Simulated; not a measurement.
What PBE and r²SCAN cost for Ga

The system is a crystal of composition Ga. A run at the r²SCAN level (3 atoms, 18×18×6 k mesh) needed 56 s, on 1 thread of an Intel Xeon Platinum 8559C (Emerald Rapids).

Cell: 3 atoms, space group P-6m2, edges of 2.917, 2.917 and 7.829 Å, angles of 90°, 90° and 120°, 19.22 Å³ per atom. Single points with forces, stress, bands on a path, DOS, Bader charges, populations and fields on a grid, computed with an electronic-structure code. Settings: an 18×18×6 k mesh; no spin polarisation. Each one ran with 1 thread of an Intel Xeon Platinum 8559C (Emerald Rapids).

Method  Basis        Gap (eV)  Pressure (GPa)  Largest force (eV/Å)  Wall time
PBE     PAW, 420 eV  none      0.0             0.001                 33 s
r²SCAN  PAW, 500 eV  none      −2.9            0.018                 56 s

No cost ratio is given, since the runs differ in settings.

The r²SCAN run was launched with:
    dft run input.yaml --threads 1 --pin off --max-ram 2560MiB --backend cpu --events-out ev --progress --plain --runs-dir out

Times are wall-clock times, each measured once on a shared host, where other jobs can slow it. The program was a development build of December 2026, and later builds may differ in speed. The results hold for the settings shown, and need not be converged.
